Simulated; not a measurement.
# What BLYP and CCSD(T) cost for InGeH3Cl2

InGeH3Cl2 (SMILES [Cl][In]([Cl])[GeH3]) has 7 atoms, and is taken here as neutral and with spin multiplicity 3, which need not be its ground state. A run at the CCSD(T)/def2-SVP level (109 basis functions) took 6.7 min, on 1 thread of an Arm Neoverse V1. Every run below took under ten minutes.

Neighbour distances: In–Ge 2.58 Å, In–Cl 2.33 Å, Ge–H 1.53 Å. Single points, run with an electronic-structure code. Settings: def2-SVP (109 functions); unrestricted; core potential. Hardware for each run: 1 thread of an Arm Neoverse V1.

| Method | Energy (hartree) | Correlation energy (hartree) | Wall time | Notes |
| --- | --- | --- | --- | --- |
| BLYP | −3188.73036 | – | 48 s |  |
| SVWN5 | −3182.28906 | – | 26 s |  |
| r²SCAN | −3188.74842 | – | 4.1 min |  |
| HF | −3184.71931 | – | 35 s |  |
| B3LYP | −3188.87335 | – | 92 s |  |
| CAM-B3LYP | −3188.84034 | – | 1.9 min |  |
| PBE0 | −3188.16669 | – | 66 s |  |
| MP2 | −3185.28471 | −0.56540 | 54 s | 23 frozen orbitals |
| CCSD(T) | −3185.34568 | −0.62637 | 6.7 min | 23 frozen orbitals |

No ratio to BLYP is drawn for the higher levels, because of different settings or searches for a lower state. MP2 gives 90 % of the correlation energy of CCSD(T).

The CCSD(T) run was launched with `dft run job.yaml --threads 1 --pin off --max-ram 2610MiB --events-out events.jsonl --progress --plain --runs-dir runs`.

Times are wall-clock times, each measured once on a host shared with other jobs, which makes it rough. The times of the program are those of a development build of December 2026. Unless noted, its times include a search for a lower state from other starts. The results hold for the settings shown, and need not be converged.
